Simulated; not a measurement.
# What PBE and r²SCAN cost for HfCd

The system is a crystal of composition HfCd. A relaxation of cell and atoms at the r²SCAN level (2 atoms, 6×6×6 k mesh) needed 37 s, on 1 thread of a virtual AMD Turin (Zen 5). Every run below took under a minute.

Starting cell: 2 atoms, space group F-43m, edges of 3.993 Å, angles of 60°, 22.50 Å³ per atom. Relaxations of cell and atoms, computed with an electronic-structure code. Settings: a 6×6×6 k mesh; no spin polarisation.

| Method | Basis | Relaxed volume (Å³/atom) | Gap (eV) | Wall time | Hardware |
| --- | --- | --- | --- | --- | --- |
| PBE | PAW, 420 eV | 32.83 | none | 24 s | 1 thread, Arm Neoverse V1 |
| r²SCAN | PAW, 500 eV | 32.06 | none | 37 s | 1 thread, virtual AMD Turin (Zen 5) |

No ratio is drawn from the two times, since the runs differ in hardware and settings.

The r²SCAN run was launched with `dft run input.yaml --threads 1 --pin off --max-ram 3072MiB --backend cpu --events-out ev --progress --plain --runs-dir out`.

Times are wall-clock times, each measured once on a shared host, where other jobs can slow it. The times of the program are those of a development build of December 2026. Results belong to these settings; their convergence is not shown here.
